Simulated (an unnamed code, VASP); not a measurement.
# WGaNSe2 at 3 levels of theory: results, times and hardware

The system is an interface cell of composition WGaNSe2. A run at the HSE06 level (5 atoms, 6×6×1 k mesh) needed 51 s in the unnamed code, on 2 threads of an Intel Xeon Platinum 8488C (Sapphire Rapids).

Cell: 5 atoms, edges of 3.239, 3.239 and 21.560 Å, angles of 90°, 90° and 120°. Single points with fields on a grid, run with the unnamed code. Settings: plane waves to 420 eV with PAW; no spin polarisation. Each run used 2 threads of an Intel Xeon Platinum 8488C (Sapphire Rapids).
- PBEsol (12×12×1 mesh; also forces): 6.3 s; gap 1.61 eV, largest force 0.035 eV/Å
- HSE06 (6×6×1 mesh): 51 s; gap 2.16 eV

No cost ratio is given, since the runs differ in settings.

The cell is the same as above. Single points with forces and stress, computed with VASP 6.6.1. Settings: a 12×12×1 k mesh; no spin polarisation. Hardware for each run: 1 MPI rank on an Intel Xeon.
- PBEsol (plane waves to 520 eV with PAW (Ga_d, N, Se, W_sv); also fields on a grid): gap 1.61 eV, largest force 0.037 eV/Å
- r²SCAN+rVV10 (plane waves to 580 eV with PAW (Ga_d, N, Se, W_sv)): gap 1.77 eV, largest force 0.085 eV/Å

The HSE06 run was launched with `dft run input.yaml --threads 2 --pin off --max-ram 5120MiB --backend cpu --events-out ev --progress --plain --runs-dir out`.

Each time is the wall time of a single run on a shared host, where other jobs can slow it. The times of the unnamed code are those of a development build of December 2026. Gaps lie between the cell's highest filled and lowest empty level on the k mesh. Results belong to these settings; their convergence is not shown here.
